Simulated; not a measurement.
# The cost of calculations on C3H10AlF

C3H10AlF has 15 atoms, and is taken here as neutral and with spin multiplicity 1. A geometry optimisation at the PBE0-D4/def2-TZVP level (221 basis functions) took 1.8 min, on 8 threads of an Arm Neoverse V1. Every run below took under five minutes.

Neighbour distances at the start: Al–C 1.96 to 1.98 Å, F–H 0.68 Å, C–H 1.06 to 1.16 Å. No bond of normal length joins C3H9Al and HF, which come within 1.82 Å. Geometry optimisation, run with an electronic-structure code. Settings: def2-TZVP (221 functions). PBE0-D4 took 1.8 min on 8 threads of an Arm Neoverse V1. Result: energy −462.37706 hartree, dipole 1.92 D.

Neighbour distances at the start: Al–C 1.97 to 1.98 Å, F–H 0.93 Å, C–H 1.11 Å. No bond of normal length joins C3H9Al and HF, which come within 2.11 Å. Geometry optimisation, run with an electronic-structure code. Settings: def2-SVP (124 functions). PBE took 25 s on 4 threads of an Intel Xeon Platinum 8488C (Sapphire Rapids). Result: energy −462.03751 hartree, dipole 2.07 D.

The PBE0-D4/def2-TZVP run was launched with `dft run in.yaml --threads 8 --pin off --events-out ev --progress --plain --max-ram 19148MiB`.

Each time is the wall time of a single run on a shared host, where other jobs can slow it. The program was a development build of December 2026, and later builds may differ in speed. Unless noted, its times include a search for a lower state from other starts. The results hold for the settings shown, and need not be converged.
